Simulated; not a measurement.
# How long does r²SCAN take for Ni8Si8N?

The system is a supercell of composition Ni8Si8N. A run at the r²SCAN level (17 atoms, 4×4×4 k mesh) took 7.9 s, on one NVIDIA H100 GPU and 2 threads of an AMD EPYC 7R13 (Zen 3).

Cell: 17 atoms, edges of 6.549, 7.599 and 6.160 Å, angles of 55.7°, 73.4° and 51°, 11.50 Å³ per atom. Single points with forces, run with an electronic-structure code. Settings: a 4×4×4 k mesh; no spin polarisation. Each one ran with one NVIDIA H100 GPU and 2 threads of an AMD EPYC 7R13 (Zen 3).
- LDA (plane waves to 420 eV with PAW (an earlier set)): 6.0 s; no gap, largest force 0.233 eV/Å
- PBEsol (plane waves to 420 eV with PAW (an earlier set)): 7.8 s; no gap, largest force 0.139 eV/Å
- r²SCAN (plane waves to 500 eV with PAW (an earlier set)): 7.9 s; no gap, largest force 0.227 eV/Å

No ratio to LDA is drawn for r²SCAN, since the runs differ in settings.

Times are wall-clock times, each measured once on a shared host, where other jobs can slow it. Other jobs may have used the GPU too. The times of the program are those of a development build of December 2026. The results hold for the settings shown, and need not be converged.
